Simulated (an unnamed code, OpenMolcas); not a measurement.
# CH3ClMg at 4 levels of theory: results, times and hardware

CH3ClMg has 6 atoms, and is taken here as neutral and with spin multiplicity 3, which need not be its ground state.

Neighbour distances: Mg–Cl 2.19 Å, Mg–C 2.07 Å, C–H 1.09 Å. Single points, run with the unnamed code. Settings: def2-TZVP (118 functions); unrestricted; no search from other starts. Hardware for each run: 4 threads of an Intel Xeon at 2.5 GHz.

| Method | Energy (hartree) | Wall time | Notes |
| --- | --- | --- | --- |
| PBE-D4 | −699.75124 | 8.0 s | started from an earlier run |
| r²SCAN-D4 | −700.03944 | 4.7 s | started from an earlier run |
| PBE0-D4 | −699.81010 | 3.5 s |  |

No ratio to PBE-D4 is drawn for r²SCAN-D4 or PBE0-D4, because of different settings or a start from an earlier run.

Another geometry was used too. Neighbour distances: Mg–Cl 2.15 Å, Mg–C 2.09 Å, C–H 1.09 Å. Single point, run with OpenMolcas 26.06. Settings: def-SVP (57 functions); restricted open-shell; CCSD (7 frozen orbitals). Result: energy −698.68933 hartree.

The CCSD/def-SVP run was launched with `pymolcas mol.input > mol.log`.

Times are wall-clock times, each measured once on a shared host, where other jobs can slow it. The times of the unnamed code are those of a development build of December 2026. The results hold for the settings shown, and need not be converged.
